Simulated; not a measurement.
# How long does RPA@PBE take for C12H24Cl3MnO3?

C12H24Cl3MnO3 has 43 atoms, and is taken here as neutral and with spin multiplicity 3, which need not be its ground state. A run at the RPA@PBE/def2-SVP level (415 basis functions) needed 11 s, on one NVIDIA H100 GPU and 2 threads of an AMD EPYC 7R13 (Zen 3), building on an earlier run.

Neighbour distances include: Mn–Cl 2.24 to 2.31 Å, Mn–O 2.06 to 2.09 Å, C–O 1.45 to 1.47 Å, C–C 1.52 to 1.55 Å. Single points, run with an electronic-structure code. Settings: unrestricted; no search from other starts. Hardware for each run: one NVIDIA H100 GPU and 2 threads of an AMD EPYC 7R13 (Zen 3).

| Method | Basis | Energy (hartree) | Correlation energy (hartree) | Wall time | Notes |
| --- | --- | --- | --- | --- | --- |
| LDA | def2-TZVP (765 functions) | −3216.64652 | – | 11 s | density fitting; started from an earlier run |
| PBE-D4 | def2-TZVP (765 functions) | −3227.81122 | – | 13 s | density fitting; started from an earlier run |
| r²SCAN-D4 | def2-TZVP (765 functions) | −3228.96201 | – | 16 s | density fitting; started from an earlier run |
| HF | STO-3G (144 functions) | −3186.19121 | – | 6.5 s |  |
| B3LYP-D4 | def2-TZVP (765 functions) | −3229.59896 | – | 25 s | density fitting; started from an earlier run |
| HSE06-D4 | def2-TZVP (765 functions) | −3227.91571 | – | 23 s | density fitting; started from an earlier run |
| PBE0-D4 | def2-TZVP (765 functions) | −3227.98859 | – | 19 s | density fitting; started from an earlier run |
| MP2 | def2-SVP (415 functions) | −3223.20776 | −2.95878 | 12 s | 35 frozen orbitals; started from an earlier run |
| RPA@PBE | def2-SVP (415 functions) | −3224.85753 | −4.87347 | 11 s | 35 frozen orbitals; started from an earlier run |

No ratio to PBE-D4/def2-TZVP is drawn for the higher levels, because of different settings or a start from an earlier run. ⟨S²⟩ of the unrestricted determinant reaches 2.85, against 2.00 for a pure spin state.

The RPA@PBE/def2-SVP run was launched with `dft run in.yaml --threads 2 --pin off --events-out ev --progress --plain --max-ram 22528MiB --backend cuda --devices 0, --max-vram 18GiB`.

Times are wall-clock times, each measured once on a shared host, where other jobs can slow it. Other jobs may have used the GPU too. The times of the program are those of a development build of December 2026. The results hold for the settings shown, and need not be converged.
